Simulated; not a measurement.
# C2H8BSi: results and run times by method

C2H8BSi (SMILES B[SiH]CC) has 12 atoms, and is taken here as neutral and with spin multiplicity 2. A run at the r²SCAN-D4/def2-SVP level (100 basis functions) took 3.6 s, on 2 threads of an Arm Neoverse V2.

Neighbour distances include: Si–C 1.91 Å, B–Si 1.88 Å, C–C 1.53 Å, Si–H 1.48 Å. Single points, run with an electronic-structure code. Settings: unrestricted. Each run used 2 threads of an Arm Neoverse V2.
- r²SCAN-D4 (def2-SVP, 100 functions; no search from other starts): 3.6 s; energy −395.03067 hartree
- HF (STO-3G, 32 functions): 0.14 s; energy −389.38341 hartree

No ratio is drawn from the two times, since the runs differ in settings.

The r²SCAN-D4/def2-SVP run was launched with `dft run input.yaml --threads 2 --pin off --max-ram 4350MiB --events-out events.jsonl --progress --plain --runs-dir runs`.

Times are wall-clock times, each measured once on a shared host, where other jobs can slow it. The program was a development build of December 2026, and later builds may differ in speed. Unless noted, its times include a search for a lower state from other starts. The results hold for the settings shown, and need not be converged.
